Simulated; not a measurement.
SnSi2H2: results and run times by method

SnSi2H2 (SMILES [Si]=[Si]=[SnH2]) has 5 atoms, and is taken here as neutral and with spin multiplicity 3, which need not be its ground state. A run at the r²SCAN-D4/def2-SVP level (72 basis functions) took 7.5 s, on 1 thread of an Intel Xeon at 2.5 GHz (Skylake/Cascade Lake).

Neighbour distances: Sn–Si 2.60 Å, Si–Si 2.21 Å, Sn–H 1.91 Å. Single points, computed with an electronic-structure code. Settings: unrestricted. Each one ran with 1 thread of an Intel Xeon at 2.5 GHz (Skylake/Cascade Lake).

Method     Basis                    Energy (hartree)  Wall time  Notes
r²SCAN-D4  def2-SVP (72 functions)  −794.18066        7.5 s      no search from other starts; core potential
HF         STO-3G (47 functions)    −6535.42482       14 s

No cost ratio is given, since the runs differ in settings.

The r²SCAN-D4/def2-SVP run was launched with:
    dft run input.yaml --threads 1 --pin off --max-ram 2610MiB --events-out events.jsonl --progress --plain --runs-dir runs

Each time is the wall time of a single run on a shared host, where other jobs can slow it. The times of the program are those of a development build of December 2026. Unless noted, its times include a search for a lower state from other starts. The results hold for the settings shown, and need not be converged.
